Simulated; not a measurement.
# The cost of calculations on C2H5BBrCl

C2H5BBrCl has 10 atoms, and is taken here as neutral and with spin multiplicity 1. A run at the CCSD(T)/def2-TZVPP level (253 basis functions) needed 4.5 min, on 4 threads of an Arm Neoverse V1. Every run below took under five minutes.

Neighbour distances include: C–Br 1.99 Å, B–Br 2.46 Å, C–Cl 1.75 Å, B–C 1.55 to 1.56 Å. Single points, computed with an electronic-structure code. Hardware for each run: 4 threads of an Arm Neoverse V1.

| Method | Basis | Energy (hartree) | Correlation energy (hartree) | HOMO–LUMO gap (eV) | Dipole (D) | Wall time | Notes |
| --- | --- | --- | --- | --- | --- | --- | --- |
| PBE-D4 | def2-TZVPP (253 functions) | −3137.75777 | – | 4.63 | 0.64 | 3.0 s | also forces |
| r²SCAN-D4 | def2-TZVPP (253 functions) | −3138.36700 | – | 5.15 | 0.80 | 6.5 s | also forces |
| PBE0-D4 | def2-TZVPP (253 functions) | −3137.90152 | – | 6.92 | – | 4.3 s |  |
| ωB97M-V | def2-TZVPP (253 functions) | −3138.25229 | – | 11.14 | 0.80 | 16 s | also forces |
| ωB97X-V | def2-TZVPP (253 functions) | −3138.14478 | – | 11.46 | – | 11 s |  |
| B2PLYP | def2-TZVPP (253 functions) | −3137.85963 | – | – | – | 7.5 s | 17 frozen orbitals |
| MP2 | def2-QZVPP (480 functions) | −3136.63867 | −1.28402 | – | – | 30 s | 17 frozen orbitals |
| CCSD(T) | def2-TZVPP (253 functions) | −3136.29270 | −1.00474 | – | – | 4.5 min | 17 frozen orbitals |

At the same numerical settings on the same kind of machine, r²SCAN-D4/def2-TZVPP took about 2.2 times as long as PBE-D4/def2-TZVPP, and ωB97M-V/def2-TZVPP about 5.2 times. No ratio to PBE-D4/def2-TZVPP is drawn for the other higher levels, since the runs differ in settings.

The CCSD(T)/def2-TZVPP run was launched with `dft run in.yaml --threads 4 --pin off --events-out ev --progress --plain --max-ram 10444MiB`.

Times are wall-clock times, each measured once on a host shared with other jobs, which makes it rough. The program was a development build of December 2026, and later builds may differ in speed. Unless noted, its times include a search for a lower state from other starts. The results hold for the settings shown, and need not be converged.
